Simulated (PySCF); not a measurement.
# How long does PBE0 take for C4H9F3N2?

C4H9F3N2 (SMILES NCCC(N)C(F)(F)F) has 18 atoms, and is taken here as neutral and with spin multiplicity 1. An NMR calculation at the PBE0/pcSseg-1 level (198 basis functions) needed 27 s in PySCF, on 1 thread of an Arm Neoverse V2.

Neighbour distances include: C–F 1.34 to 1.35 Å, C–N 1.45 Å, C–C 1.53 to 1.54 Å, N–H 1.01 to 1.02 Å. NMR calculations, run with PySCF 2.14.0 (with in-house routines). Settings: density fitting. Each run used 1 thread of an Arm Neoverse V2.
- PBE (pcseg-1, 171 functions; continuum solvent, water): 17 s; mean C shielding 119.9 ppm, mean H shielding 29.62 ppm, HOMO–LUMO gap 6.21 eV
- PBE0 (pcSseg-1, 198 functions; also field gradients): 27 s; mean C shielding 119.3 ppm, mean H shielding 29.74 ppm, HOMO–LUMO gap 8.40 eV

No cost ratio is given, since the runs differ in settings.

Times are wall-clock times, each measured once on a shared host, where other jobs can slow it. Results belong to these settings; their convergence is not shown here.
